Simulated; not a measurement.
# What HF and r²SCAN cost for C3H11OPSi2

C3H11OPSi2 (SMILES C=C(C)[SiH2]O[SiH2]P) has 18 atoms, and is taken here as neutral and with spin multiplicity 1. A run at the r²SCAN-D4/def2-SVP level (165 basis functions) finished in 2.4 s, on 4 threads of an Arm Neoverse V2. Every run below took under ten seconds.

Neighbour distances include: Si–P 2.24 Å, Si–O 1.61 to 1.62 Å, Si–C 1.89 Å, C–C 1.33 to 1.50 Å. Single points, computed with an electronic-structure code. Each run used 4 threads of an Arm Neoverse V2.
- r²SCAN-D4 (def2-SVP, 165 functions; no search from other starts): 2.4 s; energy −1115.92837 hartree
- HF (STO-3G, 58 functions): 0.22 s; energy −1100.60382 hartree

No cost ratio is given, since the runs differ in settings.

The r²SCAN-D4/def2-SVP run was launched with `dft run input.yaml --threads 4 --pin off --max-ram 7830MiB --events-out events.jsonl --progress --plain --runs-dir runs`.

Each time is the wall time of a single run on a host shared with other jobs, which makes it rough. The times of the program are those of a development build of December 2026. Unless noted, its times include a search for a lower state from other starts. Results belong to these settings; their convergence is not shown here.
